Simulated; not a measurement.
# C4H9NO: results and run times by method

C4H9NO (SMILES COC1(N)CC1) has 15 atoms, and is taken here as neutral and with spin multiplicity 1. A run at the CCSD(T)/def2-SVP level (129 basis functions) finished in 80 s, on 2 threads of an AMD EPYC (Zen 3). Every run below took under five minutes.

Neighbour distances include: C–O 1.41 Å, C–N 1.42 Å, C–C 1.49 to 1.52 Å, N–H 1.02 Å. Single points, run with an electronic-structure code. Each one ran with 2 threads of an AMD EPYC (Zen 3).

| Method | Basis | Energy (hartree) | Correlation energy (hartree) | Wall time | Notes |
| --- | --- | --- | --- | --- | --- |
| MP2 | def2-TZVPP (312 functions) | −287.21441 | −1.13028 | 34 s | 6 frozen orbitals |
| CCSD(T) | def2-SVP (129 functions) | −286.76033 | −1.00046 | 80 s | 6 frozen orbitals |

No cost ratio is given, since the runs differ in settings.

Another geometry was used too. Neighbour distances include: C–O 1.39 to 1.41 Å, C–N 1.44 Å, C–C 1.50 to 1.51 Å, N–H 1.01 to 1.02 Å. Single point, run with an electronic-structure code. Settings: def2-SVP (129 functions); no search from other starts. r²SCAN-D4 took 7.6 s on 2 threads of an AMD EPYC (Zen 3). Result: energy −287.38658 hartree, HOMO–LUMO gap 6.91 eV.

The CCSD(T)/def2-SVP run was launched with `dft run input.yaml --threads 2 --pin off --max-ram 5220MiB --events-out events.jsonl --progress --plain --runs-dir runs`.

Each time is the wall time of a single run on a host shared with other jobs, which makes it rough. The program was a development build of December 2026, and later builds may differ in speed. Unless noted, its times include a search for a lower state from other starts. The results hold for the settings shown, and need not be converged.
